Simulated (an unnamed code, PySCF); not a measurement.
The cost of calculations on C5H6S

C5H6S (SMILES Cc1cccs1) has 12 atoms, and is taken here as neutral and with spin multiplicity 1. A run at the CCSD(T)/def2-TZVPP level (281 basis functions) took 4.5 min in the unnamed code, on 4 threads of an Arm Neoverse V1.

Neighbour distances: C–S 1.71 to 1.72 Å, C–C 1.36 to 1.49 Å, C–H 1.08 to 1.09 Å. Single points, computed with the unnamed code. Each run used 4 threads of an Arm Neoverse V1.

Method      Basis                       Energy (hartree)  Correlation energy (hartree)  HOMO–LUMO gap (eV)  Dipole (D)  Wall time  Notes
LDA         def2-TZVPP (281 functions)  −589.24452        –                             4.38                –           1.8 s
BLYP-D4     def2-TZVPP (281 functions)  −592.34334        –                             4.35                –           3.2 s
B97M-V      def2-TZVPP (281 functions)  −592.32304        –                             4.74                –           12 s
r²SCAN-D4   def2-TZVPP (281 functions)  −592.27324        –                             4.72                0.68        7.0 s      also forces
HSE06-D4    def2-TZVPP (281 functions)  −592.02935        –                             5.51                –           4.2 s
PBE0-D4     def2-TZVPP (281 functions)  −592.04867        –                             6.28                –           4.4 s
r²SCANh-D4  def2-TZVPP (281 functions)  −592.26269        –                             5.42                –           7.0 s
B2PLYP      def2-TZVPP (281 functions)  −592.10868        –                             –                   –           8.5 s      10 frozen orbitals
MP2         def2-QZVPP (535 functions)  −591.50496        −1.05333                      –                   –           35 s       10 frozen orbitals
RPA@PBE     def2-TZVPP (281 functions)  −591.96220        −1.58746                      –                   –           7.5 s      10 frozen orbitals
CCSD(T)     def2-TZVPP (281 functions)  −591.50532        −1.07327                      –                   –           4.5 min    10 frozen orbitals

At the same numerical settings on the same kind of machine, B2PLYP/def2-TZVPP took about 4.7 times as long as LDA/def2-TZVPP, RPA@PBE/def2-TZVPP about 4.1 times and CCSD(T)/def2-TZVPP about 150 times. No ratio to LDA/def2-TZVPP is drawn for r²SCAN-D4/def2-TZVPP or MP2/def2-QZVPP, since the runs differ in settings.

Another geometry was used too. Neighbour distances: C–S 1.72 to 1.73 Å, C–C 1.37 to 1.49 Å, C–H 1.09 to 1.10 Å. NMR calculations, computed with PySCF 2.14.0 (with in-house routines). Settings: pcSseg-1 (139 functions); density fitting. Each run used 1 thread of an Intel Xeon Platinum 8488C (Sapphire Rapids).

Method  Mean C shielding (ppm)  Mean H shielding (ppm)  HOMO–LUMO gap (eV)
B97-D   72.5                    26.78                   4.36
B3LYP   66.7                    26.74                   5.84

The CCSD(T)/def2-TZVPP run was launched with:
    dft run in.yaml --threads 4 --pin off --events-out ev --progress --plain --max-ram 10444MiB

Each time is the wall time of a single run on a host shared with other jobs, which makes it rough. The times of the unnamed code are those of a development build of December 2026. Unless noted, its times include a search for a lower state from other starts. The results hold for the settings shown, and need not be converged.
